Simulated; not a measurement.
# What HF and r²SCAN cost for Si3H3OF

Si3H3OF (SMILES F[Si]1=[SiH]O[SiH2]1) has 8 atoms, and is taken here as neutral and with spin multiplicity 1. A run at the r²SCAN-D4/def2-SVP level (97 basis functions) needed 1.5 s, on 1 thread of an Intel Xeon 6975P-C (Granite Rapids).

Neighbour distances: Si–Si 2.34 to 2.38 Å, Si–F 1.67 Å, Si–O 1.61 to 1.71 Å, Si–H 1.47 to 1.48 Å. Single points, run with an electronic-structure code. Each run used 1 thread of an Intel Xeon 6975P-C (Granite Rapids).
- r²SCAN-D4 (def2-SVP, 97 functions; no search from other starts): 1.5 s; energy −1044.78740 hartree, HOMO–LUMO gap 1.36 eV
- HF (STO-3G, 40 functions): 0.22 s; energy −1030.38560 hartree

No ratio is drawn from the two times, since the runs differ in settings.

The r²SCAN-D4/def2-SVP run was launched with `dft run input.yaml --threads 1 --pin off --max-ram 2610MiB --events-out events.jsonl --progress --plain --runs-dir runs`.

Times are wall-clock times, each measured once on a host shared with other jobs, which makes it rough. The program was a development build of December 2026, and later builds may differ in speed. Unless noted, its times include a search for a lower state from other starts. Results belong to these settings; their convergence is not shown here.
